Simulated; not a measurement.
# CH4FNO3 at 2 levels of theory: results, times and hardware

CH4FNO3 (SMILES NOC(O)(O)F) has 10 atoms, and is taken here as neutral and with spin multiplicity 3, which need not be its ground state. A run at the PBE0/def2-SVPD level (164 basis functions) needed 11 s, on 2 threads of an Arm Neoverse V2. Every run below took under a minute.

Neighbour distances include: C–F 1.40 Å, N–O 1.44 Å, C–O 1.35 to 1.40 Å, O–H 0.96 to 0.97 Å. Single point, computed with an electronic-structure code. Settings: def2-SVPD (164 functions); unrestricted. PBE0 took 11 s on 2 threads of an Arm Neoverse V2. Result: energy −419.78314 hartree.

Another geometry was used too. Neighbour distances include: C–F 1.42 Å, N–O 1.44 Å, C–O 1.34 to 1.37 Å, O–H 0.97 Å. Single point, run with an electronic-structure code. Settings: def2-SVP (104 functions); unrestricted; no search from other starts. r²SCAN-D4 took 3.9 s on 2 threads of an Arm Neoverse V2. Result: energy −419.98501 hartree.

The PBE0/def2-SVPD run was launched with `dft run input.yaml --threads 2 --pin off --max-ram 4350MiB --events-out events.jsonl --progress --plain --runs-dir runs`.

Each time is the wall time of a single run on a host shared with other jobs, which makes it rough. The times of the program are those of a development build of December 2026. Unless noted, its times include a search for a lower state from other starts. Results belong to these settings; their convergence is not shown here.
